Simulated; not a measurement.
C4H8Ge: results and run times by method

C4H8Ge (SMILES C=C=C[CH2][GeH3]) has 13 atoms, and is taken here as neutral and with spin multiplicity 1. A run at the CCSD(T)/def2-TZVPP level (284 basis functions) took 5.5 s, on one NVIDIA H100 GPU and 2 threads of an AMD EPYC 7R13 (Zen 3).

Neighbour distances: Ge–C 1.97 Å, C–C 1.30 to 1.49 Å, Ge–H 1.54 Å, C–H 1.09 Å. Single points, run with an electronic-structure code. Hardware for each run: one NVIDIA H100 GPU and 2 threads of an AMD EPYC 7R13 (Zen 3).

Method     Basis                       Energy (hartree)  Correlation energy (hartree)  HOMO–LUMO gap (eV)  Dipole (D)  Wall time  Notes
PBE-D4     def2-TZVPP (284 functions)  −2233.70112       –                             5.06                0.52        2.4 s      also forces
r²SCAN-D4  def2-TZVPP (284 functions)  −2234.12199       –                             5.51                0.52        2.6 s      also forces
PBE0-D4    def2-TZVPP (284 functions)  −2233.77547       –                             7.11                –           2.0 s
ωB97M-V    def2-TZVPP (284 functions)  −2234.02312       –                             11.13               0.48        4.6 s      also forces
ωB97X-V    def2-TZVPP (284 functions)  −2233.98957       –                             11.47               –           3.4 s
B2PLYP     def2-TZVPP (284 functions)  −2233.70943       –                             –                   –           2.2 s      13 frozen orbitals
MP2        def2-QZVPP (557 functions)  −2232.74684       −1.21509                      –                   –           6.0 s      13 frozen orbitals
CCSD(T)    def2-TZVPP (284 functions)  −2232.47895       −0.99603                      –                   –           5.5 s      13 frozen orbitals

No ratio to PBE-D4/def2-TZVPP is drawn for the higher levels, because of different settings or a GPU on a shared host.

The CCSD(T)/def2-TZVPP run was launched with:
    dft run in.yaml --threads 2 --pin off --events-out ev --progress --plain --max-ram 22528MiB --backend cuda --devices 0, --max-vram 18GiB

Each time is the wall time of a single run on a host shared with other jobs, which makes it rough. Other jobs may have used the GPU too. The program was a development build of December 2026, and later builds may differ in speed. Unless noted, its times include a search for a lower state from other starts. The results hold for the settings shown, and need not be converged.
